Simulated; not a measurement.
# C4H2ClF3N2 at 3 levels of theory: results, times and hardware

C4H2ClF3N2 (SMILES FC(F)(F)c1nc(Cl)c[nH]1) has 12 atoms, and is taken here as neutral and with spin multiplicity 1. A run at the CCSD(T)/def2-SVP level (154 basis functions) needed 3.4 min, on 2 threads of an Intel Xeon at 2.5 GHz (Skylake/Cascade Lake).

Neighbour distances include: C–Cl 1.72 Å, C–F 1.35 to 1.37 Å, C–N 1.32 to 1.38 Å, C–C 1.39 to 1.50 Å. Single points, run with an electronic-structure code. Hardware for each run: 2 threads of an Intel Xeon at 2.5 GHz (Skylake/Cascade Lake).
- MP2 (def2-TZVPP, 349 functions; 14 frozen orbitals): 55 s; energy −1021.53774 hartree, correlation energy −1.95581 hartree
- CCSD(T) (def2-SVP, 154 functions; 14 frozen orbitals): 3.4 min; energy −1020.36062 hartree, correlation energy −1.60682 hartree

No cost ratio is given, since the runs differ in settings.

Another geometry was used too. Neighbour distances include: C–Cl 1.69 Å, C–F 1.34 to 1.35 Å, C–N 1.31 to 1.36 Å, C–C 1.37 to 1.49 Å. Single point, run with an electronic-structure code. Settings: def2-SVP (154 functions); no search from other starts. r²SCAN-D4 took 8.4 s on 2 threads of an Intel Xeon at 2.5 GHz (Skylake/Cascade Lake). Result: energy −1022.00746 hartree, HOMO–LUMO gap 4.97 eV.

The CCSD(T)/def2-SVP run was launched with `dft run input.yaml --threads 2 --pin off --max-ram 5220MiB --events-out events.jsonl --progress --plain --runs-dir runs`.

Each time is the wall time of a single run on a host shared with other jobs, which makes it rough. The program was a development build of December 2026, and later builds may differ in speed. Unless noted, its times include a search for a lower state from other starts. Results belong to these settings; their convergence is not shown here.
